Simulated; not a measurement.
# BSiSbH6O: results and run times by method

BSiSbH6O (SMILES [SiH3]O[BH][SbH2]) has 10 atoms, and is taken here as neutral and with spin multiplicity 1. A run at the CCSD(T)/def2-TZVPP level (238 basis functions) needed 3.2 min, on 4 threads of an Arm Neoverse V1. Every run below took under five minutes.

Neighbour distances include: B–Sb 2.25 Å, Si–O 1.66 Å, B–O 1.34 Å, Sb–H 1.70 to 1.71 Å. Single points, run with an electronic-structure code. Settings: core potential. Each one ran with 4 threads of an Arm Neoverse V1.

| Method | Basis | Energy (hartree) | Correlation energy (hartree) | HOMO–LUMO gap (eV) | Dipole (D) | Wall time | Notes |
| --- | --- | --- | --- | --- | --- | --- | --- |
| BLYP-D4 | def2-TZVPP (238 functions) | −633.45911 | – | 3.75 | – | 2.2 s |  |
| revPBE-D4 | def2-TZVPP (238 functions) | −633.49848 | – | 3.77 | – | 2.2 s |  |
| B97M-V | def2-TZVPP (238 functions) | −633.44285 | – | 4.17 | – | 11 s |  |
| r²SCAN-D4 | def2-TZVPP (238 functions) | −633.54102 | – | 4.24 | 1.79 | 5.5 s | also forces |
| BHLYP-D4 | def2-TZVPP (238 functions) | −633.42815 | – | 7.59 | – | 3.5 s |  |
| HSE06-D4 | def2-TZVPP (238 functions) | −633.28119 | – | 4.91 | – | 3.5 s |  |
| PBE0-D4 | def2-TZVPP (238 functions) | −633.29587 | – | 5.68 | – | 3.2 s |  |
| PBE-QIDH | def2-TZVPP (238 functions) | −632.99310 | – | – | – | 6.5 s | 11 frozen orbitals |
| MP2 | def2-QZVPP (446 functions) | −632.45567 | −1.08889 | – | – | 21 s | 11 frozen orbitals |
| RPA@PBE | def2-TZVPP (238 functions) | −632.60200 | −1.31140 | – | – | 7.0 s | 11 frozen orbitals |
| CCSD(T) | def2-TZVPP (238 functions) | −632.22725 | −0.87679 | – | – | 3.2 min | 11 frozen orbitals |

On like hardware and at like settings, PBE-QIDH/def2-TZVPP took about 3.0 times as long as BLYP-D4/def2-TZVPP, RPA@PBE/def2-TZVPP about 3.2 times and CCSD(T)/def2-TZVPP about 86 times. No ratio to BLYP-D4/def2-TZVPP is drawn for r²SCAN-D4/def2-TZVPP or MP2/def2-QZVPP, since the runs differ in settings.

The CCSD(T)/def2-TZVPP run was launched with `dft run in.yaml --threads 4 --pin off --events-out ev --progress --plain --max-ram 10444MiB`.

Each time is the wall time of a single run on a host shared with other jobs, which makes it rough. The program was a development build of December 2026, and later builds may differ in speed. Unless noted, its times include a search for a lower state from other starts. The results hold for the settings shown, and need not be converged.
